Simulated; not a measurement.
# How long does CCSD(T) take for NaGeNClF?

NaGeNClF has 5 atoms, and is taken here as neutral and with spin multiplicity 1. A run at the CCSD(T)/def2-SVP level (93 basis functions) needed 19 s, on 1 thread of an Arm Neoverse V1. Every run below took under a minute.

Neighbour distances include: Ge–Cl 2.16 Å, Na–Ge 2.77 Å, Ge–F 1.86 Å, Ge–N 1.68 Å. Single points, computed with an electronic-structure code. Each run used 1 thread of an Arm Neoverse V1.

| Method | Basis | Energy (hartree) | Correlation energy (hartree) | HOMO–LUMO gap (eV) | Dipole (D) | Wall time | Notes |
| --- | --- | --- | --- | --- | --- | --- | --- |
| PBE0 | def2-TZVPD (212 functions) | −2853.54840 | – | 4.35 | 6.37 | 21 s | also forces |
| MP2 | def2-TZVPP (184 functions) | −2851.79226 | −1.08842 | – | – | 12 s | 17 frozen orbitals |
| CCSD(T) | def2-SVP (93 functions) | −2850.78735 | −0.76472 | – | – | 19 s | 17 frozen orbitals |

No ratio to PBE0/def2-TZVPD is drawn for MP2/def2-TZVPP or CCSD(T)/def2-SVP, since the runs differ in settings.

Another geometry was used too. Neighbour distances include: Ge–Cl 2.10 Å, Na–Ge 2.75 Å, Ge–F 2.21 Å, Ge–N 1.64 Å. Single point, computed with an electronic-structure code. Settings: def2-SVP (93 functions); no search from other starts. r²SCAN-D4 took 3.6 s on 1 thread of an Arm Neoverse V1. Result: energy −2853.39609 hartree.

The CCSD(T)/def2-SVP run was launched with `dft run input.yaml --threads 1 --pin off --max-ram 2610MiB --events-out events.jsonl --progress --plain --runs-dir runs`.

Times are wall-clock times, each measured once on a shared host, where other jobs can slow it. The times of the program are those of a development build of December 2026. Unless noted, its times include a search for a lower state from other starts. The results hold for the settings shown, and need not be converged.
